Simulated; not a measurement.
# How long does CCSD(T) take for C2H2FNaZn?

C2H2FNaZn has 7 atoms, and is taken here as neutral and with spin multiplicity 1. A run at the CCSD(T)/def2-SVP level (98 basis functions) took 15 s, on 2 threads of an Arm Neoverse V1. Every run below took under a minute.

Neighbour distances include: Na–Zn 3.03 Å, Zn–F 1.93 Å, Zn–C 2.01 Å, Na–F 2.02 Å. Single points, computed with an electronic-structure code. Each run used 2 threads of an Arm Neoverse V1.
- PBE0 (def2-TZVPD, 218 functions; also forces): 11 s; energy −2118.49318 hartree, HOMO–LUMO gap 5.97 eV, dipole 7.67 D
- MP2 (def2-TZVPP, 217 functions; 9 frozen orbitals): 6.3 s; energy −2117.67199 hartree, correlation energy −1.58131 hartree
- CCSD(T) (def2-SVP, 98 functions; 9 frozen orbitals): 15 s; energy −2116.42630 hartree, correlation energy −0.84875 hartree

No ratio to PBE0/def2-TZVPD is drawn for MP2/def2-TZVPP or CCSD(T)/def2-SVP, since the runs differ in settings.

Another geometry was used too. Neighbour distances include: Na–Zn 2.80 Å, Zn–F 1.96 Å, Zn–C 2.00 Å, Na–F 1.83 Å. Single point, computed with an electronic-structure code. Settings: def2-SVP (98 functions); no search from other starts. r²SCAN-D4 took 2.0 s on 2 threads of an Arm Neoverse V1. Result: energy −2118.37045 hartree.

The CCSD(T)/def2-SVP run was launched with `dft run input.yaml --threads 2 --pin off --max-ram 4350MiB --events-out events.jsonl --progress --plain --runs-dir runs`.

Times are wall-clock times, each measured once on a shared host, where other jobs can slow it. The times of the program are those of a development build of December 2026. Unless noted, its times include a search for a lower state from other starts. The results hold for the settings shown, and need not be converged.
